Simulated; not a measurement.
# GaSnH5O2: results and run times by method

GaSnH5O2 has 9 atoms, and is taken here as neutral and with spin multiplicity 1. A run at the r²SCAN-D4/def2-SVP level (111 basis functions) finished in 2.5 s, on 2 threads of an Arm Neoverse V1.

Neighbour distances include: Ga–Sn 2.74 Å, Ga–O 1.72 to 1.73 Å, Sn–H 1.78 to 2.08 Å, Ga–H 1.72 to 1.73 Å. Single points, run with an electronic-structure code. Each run used 2 threads of an Arm Neoverse V1.
- r²SCAN-D4 (def2-SVP, 111 functions; no search from other starts; core potential): 2.5 s; energy −2292.26004 hartree
- HF (STO-3G, 60 functions): 0.66 s; energy −8014.69712 hartree

No cost ratio is given, since the runs differ in settings.

The r²SCAN-D4/def2-SVP run was launched with `dft run input.yaml --threads 2 --pin off --max-ram 4350MiB --events-out events.jsonl --progress --plain --runs-dir runs`.

Each time is the wall time of a single run on a shared host, where other jobs can slow it. The program was a development build of December 2026, and later builds may differ in speed. Unless noted, its times include a search for a lower state from other starts. The results hold for the settings shown, and need not be converged.
